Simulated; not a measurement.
# How long does r²SCAN take for VGe3S4?

The system is a crystal of composition VGe3S4. A run at the r²SCAN level (8 atoms, 8×8×4 k mesh) needed 91 s, on 1 thread of an Intel Xeon 6975P-C (Granite Rapids). Every run below took under five minutes.

Cell: 8 atoms, space group P4/mmm, edges of 3.784, 3.784 and 10.668 Å, angles of 90°, 19.09 Å³ per atom. Single points with forces, stress and populations, run with an electronic-structure code. Settings: spin-polarised.
- PBE (plane waves to 420 eV with PAW; 6×6×2 mesh): 4.3 s on 4 threads of an Intel Xeon 6975P-C (Granite Rapids); no gap, pressure 0.1 GPa, largest force 0.057 eV/Å, net moment 2.93 μB
- r²SCAN (plane waves to 500 eV with PAW; 8×8×4 mesh): 91 s on 1 thread of an Intel Xeon 6975P-C (Granite Rapids); gap 0.04 eV, pressure −0.6 GPa, largest force 0.158 eV/Å, net moment 2.99 μB

No cost ratio is given, since the runs differ in hardware and settings.

The r²SCAN run was launched with `dft run input.yaml --threads 1 --pin off --max-ram 2560MiB --backend cpu --events-out ev --progress --plain --runs-dir out`.

Times are wall-clock times, each measured once on a shared host, where other jobs can slow it. The program was a development build of December 2026, and later builds may differ in speed. With spin, its times can include a search for a lower state. Gaps are read on the k mesh, which can miss the band edges. Some runs may not have reached the lowest state. Results belong to these settings; their convergence is not shown here.
